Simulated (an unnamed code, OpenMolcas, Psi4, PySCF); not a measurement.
# SF3 at 17 levels of theory: results, times and hardware

SF3 (SMILES F[S+](F)F) has 4 atoms, and is taken here with a charge of +1 and with spin multiplicity 1. A run at the CCSD(T)/def2-TZVPP level (135 basis functions) finished in 6.9 s in the unnamed code, on 1 thread of an AMD EPYC 9R45 (Zen 5).

Neighbour distances: S–F 1.54 Å. Single points, computed with the unnamed code. Settings: def2-TZVPP (135 functions). Hardware for each run: 1 thread of an AMD EPYC 9R45 (Zen 5).

| Method | Energy (hartree) | Correlation energy (hartree) | Wall time | Notes |
| --- | --- | --- | --- | --- |
| BLYP | −697.48446 | – | 0.84 s |  |
| PBE | −697.05658 | – | 0.74 s |  |
| r²SCAN | −697.34555 | – | 1.6 s |  |
| HF | −695.60586 | – | 0.64 s |  |
| B3LYP | −697.49787 | – | 0.99 s |  |
| PBE0-D4 | −697.06729 | – | 1.0 s |  |
| ωB97M-V | −697.40366 | – | 2.9 s |  |
| B2PLYP | −697.20605 | – | 2.1 s | 8 frozen orbitals |
| MP2 | −696.53010 | −0.92424 | 0.99 s | 8 frozen orbitals |
| RPA@PBE | −696.93104 | −1.40070 | 2.0 s | 8 frozen orbitals |
| CCSD(T) | −696.56831 | −0.96245 | 6.9 s | 8 frozen orbitals |

On like hardware and at like settings, PBE0-D4 took about 0.64 times as long as r²SCAN, B2PLYP about 1.3 times and RPA@PBE about 1.2 times. A ratio under one can come from fewer iterations or a quieter host. No ratio to r²SCAN is drawn for the other higher levels, because of different settings, a very short run or possibly different loads on the hosts. MP2 gives 96 % of the correlation energy of CCSD(T).

Another geometry was used too. Neighbour distances: S–F 1.50 Å. Single points, run with Psi4 1.11. Settings: 6-311+G** (96 functions).

| Method | Energy (hartree) | Correlation energy (hartree) | HOMO–LUMO gap (eV) | Hardware | Notes |
| --- | --- | --- | --- | --- | --- |
| PBE | −696.94991 | – | 7.35 | 1 thread, Intel Xeon Platinum 8488C (Sapphire Rapids) | also forces |
| M06-L | −697.33765 | – | 7.97 | 1 thread, Intel Xeon Platinum 8488C (Sapphire Rapids) | also forces |
| HF | −695.49460 | – | 18.53 | 1 thread, Intel Xeon at 2.5 GHz (Skylake/Cascade Lake) |  |
| BHLYP | −697.25558 | – | 12.95 | 1 thread, Intel Xeon Platinum 8488C (Sapphire Rapids) | also forces |
| B2PLYP | −697.04702 | – | – | 1 thread, Intel Xeon Platinum 8488C (Sapphire Rapids) | 8 frozen orbitals; density fitting for correlation |
| MP2 | −696.25189 | −0.75729 | – | 1 thread, Intel Xeon at 2.5 GHz (Skylake/Cascade Lake) | 8 frozen orbitals |
| MP3 | −696.23990 | −0.74530 | – | 1 thread, Intel Xeon at 2.5 GHz (Skylake/Cascade Lake) | 8 frozen orbitals |
| CCSD(T) | −696.27952 | −0.78492 | – | 1 thread, Intel Xeon 6975P-C (Granite Rapids) | 8 frozen orbitals |

MP2 gives 96 % of the correlation energy of CCSD(T).

Neighbour distances: S–F 1.50 Å. Single points, computed with PySCF 2.14.0. Settings: def2-TZVPP (135 functions); density fitting. Each run used 1 thread of an Intel Xeon at 2.5 GHz (Skylake/Cascade Lake).

| Method | Energy (hartree) | Correlation energy (hartree) | HOMO–LUMO gap (eV) | Notes |
| --- | --- | --- | --- | --- |
| PBE-D4 | −697.05668 | – | 7.37 |  |
| r²SCAN-D4 | −697.34776 | – | 7.98 |  |
| B3LYP-D4 | −697.50236 | – | 9.63 |  |
| B2PLYP | −697.20847 | – | – | 8 frozen orbitals |
| CCSD(T) | −696.57254 | −0.95476 | – | 8 frozen orbitals |

Neighbour distances: S–F 1.50 Å. Single points, computed with OpenMolcas 26.06. Settings: 6-311+G** (96 functions). Each one ran with 1 thread of an Intel Xeon Platinum 8259CL (Cascade Lake).

| Method | Energy (hartree) | Correlation energy (hartree) | HOMO–LUMO gap (eV) | Notes |
| --- | --- | --- | --- | --- |
| PBE | −696.94991 | – | 7.35 | also forces |
| r²SCAN | −697.23905 | – | 7.95 | also forces |
| HF | −695.49460 | – | 18.53 | also forces |
| B3LYP | −697.39282 | – | 9.60 | also forces |
| B2PLYP | −697.04702 | – | – | 8 frozen orbitals |
| MP2 | −696.25189 | −0.75729 | – | 8 frozen orbitals |
| CCSD(T) | −696.27952 | −0.78492 | – | 8 frozen orbitals; Cholesky decomposition |

The CCSD(T)/def2-TZVPP (unnamed code) run was launched with `dft run run.yaml --threads 1 --pin off --max-ram 3480MiB --events-out events.jsonl --progress --plain --runs-dir runs`.

Times are wall-clock times, each measured once on a host shared with other jobs, which makes it rough. The times of the unnamed code are those of a development build of December 2026. Unless noted, its times include a search for a lower state from other starts. The results hold for the settings shown, and need not be converged.
